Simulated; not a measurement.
# How long does B2PLYP take for Al2O?

Al2O has 3 atoms, and is taken here with a charge of +1 and with spin multiplicity 4, which need not be its ground state. A run at the B2PLYP/def2-QZVPP level (197 basis functions) finished in 46 s, on 1 thread of an Arm Neoverse V2.

Neighbour distances: Al–O 1.70 Å. Single points, run with an electronic-structure code. Settings: unrestricted.

| Method | Basis | Energy (hartree) | Correlation energy (hartree) | Wall time | Hardware | Notes |
| --- | --- | --- | --- | --- | --- | --- |
| BLYP | def2-QZVPP (197 functions) | −559.83741 | – | 32 s | 1 thread, Arm Neoverse V2 |  |
| PBE | def2-QZVPP (197 functions) | −559.47830 | – | 19 s | 1 thread, Arm Neoverse V2 |  |
| B97M-V | def2-QZVPP (197 functions) | −559.67231 | – | 66 s | 1 thread, Arm Neoverse V2 |  |
| r²SCAN | def2-QZVPP (197 functions) | −559.74320 | – | 45 s | 1 thread, Arm Neoverse V2 |  |
| HF | def2-QZVPP (197 functions) | −558.49932 | – | 39 s | 1 thread, Arm Neoverse V2 |  |
| B3LYP | def2-QZVPP (197 functions) | −559.86009 | – | 44 s | 1 thread, Arm Neoverse V2 |  |
| PBE0 | def2-QZVPP (197 functions) | −559.51206 | – | 24 s | 1 thread, Arm Neoverse V2 |  |
| ωB97M-V | def2-QZVPP (197 functions) | −559.75614 | – | 1.8 min | 1 thread, Arm Neoverse V2 |  |
| B2PLYP | def2-QZVPP (197 functions) | −559.54848 | – | 46 s | 1 thread, Arm Neoverse V2 | 11 frozen orbitals |
| RPA@PBE | cc-pVDZ (50 functions) | −558.80290 | −0.39898 | 7.5 s | 1 thread, Arm Neoverse V1 | 11 frozen orbitals |

No ratio to PBE/def2-QZVPP is drawn for the higher levels, because of different hardware or settings or searches for a lower state.

The B2PLYP/def2-QZVPP run was launched with `dft run in.yaml --threads 1 --pin off --events-out ev --progress --plain --max-ram 2393MiB`.

Each time is the wall time of a single run on a host shared with other jobs, which makes it rough. The program was a development build of December 2026, and later builds may differ in speed. Unless noted, its times include a search for a lower state from other starts. The results hold for the settings shown, and need not be converged.
